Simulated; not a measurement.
# How long does MP2 take for CH3BO2S?

CH3BO2S has 8 atoms, and is taken here with a charge of +1 and with spin multiplicity 2. A run at the MP2/x2c-TZVPPall level (208 basis functions) finished in 3.3 min, on 2 threads of an Arm Neoverse V1. Every run below took under five minutes.

Neighbour distances include: C–S 2.15 Å, C–O 1.24 to 1.25 Å, B–O 1.07 to 1.32 Å, B–C 1.37 Å. No bond of normal length joins CH2BO2S and H, which come within 1.72 Å. The geometry need not be a minimum. Single point with forces, run with an electronic-structure code. Settings: def2-mTZVP (117 functions); restricted open-shell. BHLYP-D3(BJ) took 8.5 s on 2 threads of an Arm Neoverse V1. Result: energy −612.69851 hartree.

Another geometry was used too. Neighbour distances include: C–S 1.72 Å, C–O 1.32 Å, B–O 1.53 Å, S–H 1.34 Å. No bond of normal length joins CH3BOS and O, which come within 1.90 Å. The geometry need not be a minimum. Single point, run with an electronic-structure code. Settings: x2c-TZVPPall (208 functions); unrestricted. MP2 (9 frozen orbitals) took 3.3 min on 2 threads of an Arm Neoverse V1. Result: energy −613.23938 hartree, correlation energy −0.83932 hartree.

The MP2/x2c-TZVPPall run was launched with `dft run in.yaml --threads 2 --pin off --events-out ev --progress --plain --max-ram 4352MiB`.

Times are wall-clock times, each measured once on a host shared with other jobs, which makes it rough. The times of the program are those of a development build of December 2026. Unless noted, its times include a search for a lower state from other starts. Results belong to these settings; their convergence is not shown here.
